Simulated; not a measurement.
# What PBE and CCSD(T) cost for C2H8NO2Y

C2H8NO2Y (SMILES C[O][Y]([NH2])[O]C) has 14 atoms, and is taken here as neutral and with spin multiplicity 1. A run at the CCSD(T)/def2-TZVPP level (323 basis functions) took 8.5 s, on one NVIDIA H100 GPU and 2 threads of an AMD EPYC 7R13 (Zen 3). Every run below took under a minute.

Neighbour distances include: Y–O 2.03 Å, Y–N 2.15 Å, C–O 1.38 Å, N–H 1.01 Å. Single points, computed with an electronic-structure code. Settings: core potential. Each run used one NVIDIA H100 GPU and 2 threads of an AMD EPYC 7R13 (Zen 3).

| Method | Basis | Energy (hartree) | Correlation energy (hartree) | HOMO–LUMO gap (eV) | Dipole (D) | Wall time | Notes |
| --- | --- | --- | --- | --- | --- | --- | --- |
| PBE-D4 | def2-TZVPP (323 functions) | −324.48865 | – | 3.11 | 0.18 | 3.3 s | also forces |
| r²SCAN-D4 | def2-TZVPP (323 functions) | −324.67828 | – | 3.81 | 0.19 | 3.4 s | also forces |
| PBE0-D4 | def2-TZVPP (323 functions) | −324.48490 | – | 5.17 | – | 2.0 s |  |
| ωB97M-V | def2-TZVPP (323 functions) | −324.62536 | – | 8.74 | 0.26 | 4.7 s | also forces |
| ωB97X-V | def2-TZVPP (323 functions) | −324.70086 | – | 9.28 | – | 4.8 s |  |
| B2PLYP | def2-TZVPP (323 functions) | −324.52418 | – | – | – | 2.6 s | 5 frozen orbitals |
| MP2 | def2-QZVPP (606 functions) | −324.17898 | −1.43608 | – | – | 3.5 s | 5 frozen orbitals |
| CCSD(T) | def2-TZVPP (323 functions) | −324.11924 | −1.39447 | – | – | 8.5 s | 5 frozen orbitals |

No ratio to PBE-D4/def2-TZVPP is drawn for the higher levels, because of different settings or a GPU on a shared host.

Neighbour distances include: Y–O 2.03 Å, Y–N 2.15 Å, C–O 1.38 Å, N–H 1.01 Å. Single points, computed with an electronic-structure code. Settings: def2-TZVPP (323 functions); core potential. Each run used 4 threads of an Arm Neoverse V1.

| Method | Energy (hartree) | Correlation energy (hartree) | HOMO–LUMO gap (eV) | Wall time | Notes |
| --- | --- | --- | --- | --- | --- |
| LDA | −322.41405 | – | 3.11 | 2.4 s |  |
| RPA@PBE | −324.70872 | −2.06183 | – | 18 s | 5 frozen orbitals |

With matching settings and hardware, RPA@PBE took about 7.6 times as long as LDA.

The CCSD(T)/def2-TZVPP run was launched with `dft run in.yaml --threads 2 --pin off --events-out ev --progress --plain --max-ram 22528MiB --backend cuda --devices 0, --max-vram 18GiB`.

Times are wall-clock times, each measured once on a host shared with other jobs, which makes it rough. Other jobs may have used the GPU too. The program was a development build of December 2026, and later builds may differ in speed. Unless noted, its times include a search for a lower state from other starts. The results hold for the settings shown, and need not be converged.
